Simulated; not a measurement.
# W24Se49 at 3 levels of theory: results, times and hardware

The system is a supercell of composition W24Se49. A run at the HSE06 level (73 atoms, 1×1×1 shifted k mesh) needed 84 s, on one NVIDIA H100 GPU and 4 threads of an AMD EPYC 7R13 (Zen 3), building on an earlier run. Every run below took under five minutes.

Cell: 73 atoms, edges of 11.258, 11.258 and 12.826 Å, angles of 90°, 90° and 120°, 19.29 Å³ per atom. Single points with forces, run with an electronic-structure code. Settings: no spin polarisation. Each run used one NVIDIA H100 GPU and 4 threads of an AMD EPYC 7R13 (Zen 3).

| Method | Basis | k mesh | Gap (eV) | Largest force (eV/Å) | Wall time | Notes |
| --- | --- | --- | --- | --- | --- | --- |
| PBE | PAW (an earlier set), 420 eV | 2×2×2 shifted | 0.47 | 0.109 | 15 s | started from an earlier run; also populations and analysis of states |
| r²SCAN | PAW (an earlier set), 500 eV | 2×2×2 shifted | 0.57 | 0.386 | 9.6 s |  |
| HSE06 | PAW (an earlier set), 420 eV | 1×1×1 shifted | 1.02 | 0.579 | 84 s | started from an earlier run; also populations and analysis of states |

No ratio to PBE is drawn for r²SCAN or HSE06, since the runs differ in settings.

Times are wall-clock times, each measured once on a host shared with other jobs, which makes it rough. Other jobs may have used the GPU too. The program was a development build of December 2026, and later builds may differ in speed. Gaps lie between the cell's highest filled and lowest empty level on the k mesh. The results hold for the settings shown, and need not be converged.
